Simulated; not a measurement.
# Timings for C3H5GaMg: HF and r²SCAN

C3H5GaMg has 10 atoms, and is taken here as neutral and with spin multiplicity 1. A run at the r²SCAN-D4/def2-SVP level (117 basis functions) took 5.1 s, on 2 threads of an Intel Xeon at 2.5 GHz (Skylake/Cascade Lake). Every run below took under ten seconds.

Neighbour distances include: Ga–C 2.23 to 2.40 Å, Mg–C 2.07 to 2.63 Å, C–C 1.41 to 1.42 Å, Mg–H 1.62 Å. Single points, run with an electronic-structure code. Each run used 2 threads of an Intel Xeon at 2.5 GHz (Skylake/Cascade Lake).

| Method | Basis | Energy (hartree) | HOMO–LUMO gap (eV) | Wall time | Notes |
| --- | --- | --- | --- | --- | --- |
| r²SCAN-D4 | def2-SVP (117 functions) | −2241.68630 | 3.58 | 5.1 s | no search from other starts |
| HF | STO-3G (47 functions) | −2212.97825 | – | 3.9 s |  |

No ratio is drawn from the two times, since the runs differ in settings.

The r²SCAN-D4/def2-SVP run was launched with `dft run input.yaml --threads 2 --pin off --max-ram 4350MiB --events-out events.jsonl --progress --plain --runs-dir runs`.

Times are wall-clock times, each measured once on a host shared with other jobs, which makes it rough. The times of the program are those of a development build of December 2026. Unless noted, its times include a search for a lower state from other starts. The results hold for the settings shown, and need not be converged.
